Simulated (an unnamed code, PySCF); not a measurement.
What CCSD(T) cost for C3H10N

C3H10N (SMILES CC(C)[NH3+]) has 14 atoms, and is taken here with a charge of +1 and with spin multiplicity 1. A run at the CCSD(T)/def2-SVP level (106 basis functions) finished in 4.8 s in the unnamed code, on 2 threads of an Intel Xeon Platinum 8375C (Ice Lake).

Neighbour distances: C–N 1.56 Å, C–C 1.53 Å, N–H 1.04 Å, C–H 1.11 Å. Single points, run with the unnamed code. Each one ran with 2 threads of an Intel Xeon Platinum 8375C (Ice Lake).

Method   Basis                       Energy (hartree)  Correlation energy (hartree)  HOMO–LUMO gap (eV)  Wall time  Notes
PBE0     def2-TZVPD (238 functions)  −174.70556        –                             9.82                5.1 s      also forces
MP2      def2-TZVPP (264 functions)  −174.47443        −0.74594                      –                   4.2 s      4 frozen orbitals
CCSD(T)  def2-SVP (106 functions)    −174.22538        −0.68902                      –                   4.8 s      4 frozen orbitals

No ratio to PBE0/def2-TZVPD is drawn for MP2/def2-TZVPP or CCSD(T)/def2-SVP, since the runs differ in settings.

Another geometry was used too. Neighbour distances: C–N 1.51 Å, C–C 1.52 Å, N–H 1.03 Å, C–H 1.09 Å. NMR calculations, run with PySCF 2.14.0 (with in-house routines). Settings: pcSseg-1 (118 functions); density fitting. Each one ran with 1 thread of an Arm Neoverse V2.

Method  Mean C shielding (ppm)  Mean H shielding (ppm)  HOMO–LUMO gap (eV)  Notes
BLYP    141.8                   28.89                   7.72
PBE0    153.1                   28.81                   10.26               also field gradients and fields on a grid

Neighbour distances: C–N 1.51 Å, C–C 1.52 Å, N–H 1.03 Å, C–H 1.09 Å. Single point, run with the unnamed code. Settings: def2-SVP (106 functions); no search from other starts. r²SCAN-D4 took 1.2 s on 2 threads of an Intel Xeon Platinum 8375C (Ice Lake). Result: energy −174.61624 hartree.

The CCSD(T)/def2-SVP run was launched with:
    dft run input.yaml --threads 2 --pin off --max-ram 4350MiB --events-out events.jsonl --progress --plain --runs-dir runs

Times are wall-clock times, each measured once on a host shared with other jobs, which makes it rough. The times of the unnamed code are those of a development build of December 2026. Unless noted, its times include a search for a lower state from other starts. The results hold for the settings shown, and need not be converged.
